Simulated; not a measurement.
How long does PBE0 take for C2H4BNa?

C2H4BNa has 8 atoms, and is taken here as neutral and with spin multiplicity 1. A geometry optimisation at the PBE0-D4/def2-TZVP level (149 basis functions) needed 50 s, on 2 threads of an Arm Neoverse V1. Every run below took under a minute.

Neighbour distances at the start include: Na–C 3.02 Å, Na–B 2.31 Å, C–C 1.34 Å, B–C 1.52 Å. Geometry optimisations, computed with an electronic-structure code.

Method   Basis                      Energy (hartree)  Dipole (D)  Wall time  Hardware                                               Notes
PBE-D4   def2-SVP (77 functions)    −265.26927        4.15        22 s       1 thread, Intel Xeon Platinum 8488C (Sapphire Rapids)  no search from other starts
PBE0-D4  def2-TZVP (149 functions)  −265.46992        4.88        50 s       2 threads, Arm Neoverse V1

No ratio is drawn from the two times, since the runs differ in hardware and settings.

The PBE0-D4/def2-TZVP run was launched with:
    dft run in.yaml --threads 2 --pin off --events-out ev --progress --plain --max-ram 4352MiB

Each time is the wall time of a single run on a host shared with other jobs, which makes it rough. The times of the program are those of a development build of December 2026. Unless noted, its times include a search for a lower state from other starts. Results belong to these settings; their convergence is not shown here.
